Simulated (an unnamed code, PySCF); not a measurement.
# C4H7BN2: results and run times by method

C4H7BN2 (SMILES C#CB(N=C)NC) has 14 atoms, and is taken here as neutral and with spin multiplicity 1. A run at the CCSD(T)/def2-SVP level (133 basis functions) finished in 19 s in the unnamed code, on 4 threads of an Arm Neoverse V1.

Neighbour distances include: C–N 1.26 to 1.45 Å, C–C 1.22 Å, B–N 1.41 to 1.43 Å, B–C 1.54 Å. Single points, run with the unnamed code. Each one ran with 4 threads of an Arm Neoverse V1.

| Method | Basis | Energy (hartree) | Correlation energy (hartree) | Wall time | Notes |
| --- | --- | --- | --- | --- | --- |
| MP2 | def2-TZVPP (315 functions) | −290.36717 | −1.13467 | 8.1 s | 7 frozen orbitals |
| CCSD(T) | def2-SVP (133 functions) | −289.92981 | −1.02208 | 19 s | 7 frozen orbitals |

No cost ratio is given, since the runs differ in settings.

Another geometry was used too. Neighbour distances include: C–N 1.24 to 1.44 Å, C–C 1.20 Å, B–N 1.39 to 1.40 Å, B–C 1.53 Å. NMR calculation with field gradients and fields on a grid, computed with PySCF 2.14.0 (with in-house routines). Settings: pcSseg-1 (154 functions); density fitting; PBE0. Result: mean C shielding 92.4 ppm, mean H shielding 27.38 ppm, HOMO–LUMO gap 5.76 eV.

Neighbour distances include: C–N 1.24 to 1.44 Å, C–C 1.20 Å, B–N 1.39 to 1.40 Å, B–C 1.53 Å. Single point, computed with the unnamed code. Settings: def2-SVP (133 functions); no search from other starts. r²SCAN-D4 took 1.6 s on 4 threads of an Arm Neoverse V1. Result: energy −290.57903 hartree.

The CCSD(T)/def2-SVP run was launched with `dft run input.yaml --threads 4 --pin off --max-ram 7830MiB --events-out events.jsonl --progress --plain --runs-dir runs`.

Each time is the wall time of a single run on a shared host, where other jobs can slow it. The unnamed code was a development build of December 2026, and later builds may differ in speed. Unless noted, its times include a search for a lower state from other starts. The results hold for the settings shown, and need not be converged.
